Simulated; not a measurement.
CH5BClFOSi at 8 levels of theory: results, times and hardware

CH5BClFOSi (SMILES OCB(F)[SiH2]Cl) has 11 atoms, and is taken here as neutral and with spin multiplicity 1. A run at the CCSD(T)/def2-TZVPP level (278 basis functions) finished in 5.4 min, on 4 threads of an Arm Neoverse V1. Every run below took under ten minutes.

Neighbour distances include: Si–Cl 2.08 Å, B–Si 2.04 Å, C–O 1.41 Å, B–F 1.33 Å. Single points, computed with an electronic-structure code. Each run used 4 threads of an Arm Neoverse V1.

Method     Basis                       Energy (hartree)  Correlation energy (hartree)  HOMO–LUMO gap (eV)  Dipole (D)  Wall time  Notes
PBE-D4     def2-TZVPP (278 functions)  −990.33235        –                             3.33                1.04        3.5 s      also forces
r²SCAN-D4  def2-TZVPP (278 functions)  −990.75984        –                             3.89                1.06        6.5 s      also forces
B3LYP-D4   def2-TZVPP (278 functions)  −990.99246        –                             5.37                1.10        7.0 s      also forces
PBE0-D4    def2-TZVPP (278 functions)  −990.40936        –                             5.78                –           4.4 s
ωB97X-V    def2-TZVPP (278 functions)  −990.74632        –                             10.40               –           11 s
B2PLYP     def2-TZVPP (278 functions)  −990.51924        –                             –                   –           8.5 s      14 frozen orbitals
MP2        def2-QZVPP (518 functions)  −989.59629        −1.15106                      –                   –           33 s       14 frozen orbitals
CCSD(T)    def2-TZVPP (278 functions)  −989.56623        −1.15340                      –                   –           5.4 min    14 frozen orbitals

With matching settings and hardware, r²SCAN-D4/def2-TZVPP took about 1.8 times as long as PBE-D4/def2-TZVPP, and B3LYP-D4/def2-TZVPP about 2.0 times. No ratio to PBE-D4/def2-TZVPP is drawn for the other higher levels, since the runs differ in settings.

The CCSD(T)/def2-TZVPP run was launched with:
    dft run in.yaml --threads 4 --pin off --events-out ev --progress --plain --max-ram 10444MiB

Each time is the wall time of a single run on a shared host, where other jobs can slow it. The program was a development build of December 2026, and later builds may differ in speed. Unless noted, its times include a search for a lower state from other starts. Results belong to these settings; their convergence is not shown here.
